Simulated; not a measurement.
# The cost of calculations on MoCl3F3

MoCl3F3 (SMILES [F][Mo]([F])([F])([Cl])([Cl])[Cl]) has 7 atoms, and is taken here as neutral and with spin multiplicity 1. A run at the CCSD(T)/def2-SVP level (127 basis functions) finished in 35 s, on 4 threads of an Arm Neoverse V1. Every run below took under a minute.

Neighbour distances: Mo–Cl 2.25 Å, Mo–F 1.84 Å. Single points, computed with an electronic-structure code. Settings: core potential. Hardware for each run: 4 threads of an Arm Neoverse V1.

| Method | Basis | Energy (hartree) | Correlation energy (hartree) | HOMO–LUMO gap (eV) | Dipole (D) | Wall time | Notes |
| --- | --- | --- | --- | --- | --- | --- | --- |
| LDA | def2-TZVPP (275 functions) | −1742.32078 | – | 2.36 | – | 2.5 s |  |
| BLYP-D4 | def2-TZVPP (275 functions) | −1748.73790 | – | 2.32 | – | 4.3 s |  |
| B97M-V | def2-TZVPP (275 functions) | −1748.28660 | – | 2.66 | – | 17 s |  |
| r²SCAN-D4 | def2-TZVPP (275 functions) | −1748.58892 | – | 2.60 | 1.52 | 12 s | also forces |
| HSE06-D4 | def2-TZVPP (275 functions) | −1747.93905 | – | 3.41 | – | 9.0 s |  |
| PBE0-D4 | def2-TZVPP (275 functions) | −1747.97400 | – | 4.17 | – | 8.5 s |  |
| ωB97X-V | def2-TZVPP (275 functions) | −1748.34682 | – | 8.36 | – | 19 s |  |
| PBE-QIDH | def2-TZVPP (275 functions) | −1747.60764 | – | – | – | 16 s | 18 frozen orbitals |
| MP2 | def2-TZVPP (275 functions) | −1746.55258 | −1.96092 | – | – | 9.5 s | 18 frozen orbitals |
| RPA@PBE | def2-TZVPP (275 functions) | −1747.34823 | −2.90281 | – | – | 19 s | 18 frozen orbitals |
| CCSD(T) | def2-SVP (127 functions) | −1745.15866 | −1.47114 | – | – | 35 s | 18 frozen orbitals |

At the same numerical settings on the same kind of machine, PBE-QIDH/def2-TZVPP took about 6.3 times as long as LDA/def2-TZVPP, MP2/def2-TZVPP about 3.9 times and RPA@PBE/def2-TZVPP about 7.7 times. No ratio to LDA/def2-TZVPP is drawn for r²SCAN-D4/def2-TZVPP or CCSD(T)/def2-SVP, since the runs differ in settings.

The CCSD(T)/def2-SVP run was launched with `dft run in.yaml --threads 4 --pin off --events-out ev --progress --plain --max-ram 11315MiB`.

Each time is the wall time of a single run on a host shared with other jobs, which makes it rough. The program was a development build of December 2026, and later builds may differ in speed. Unless noted, its times include a search for a lower state from other starts. Results belong to these settings; their convergence is not shown here.
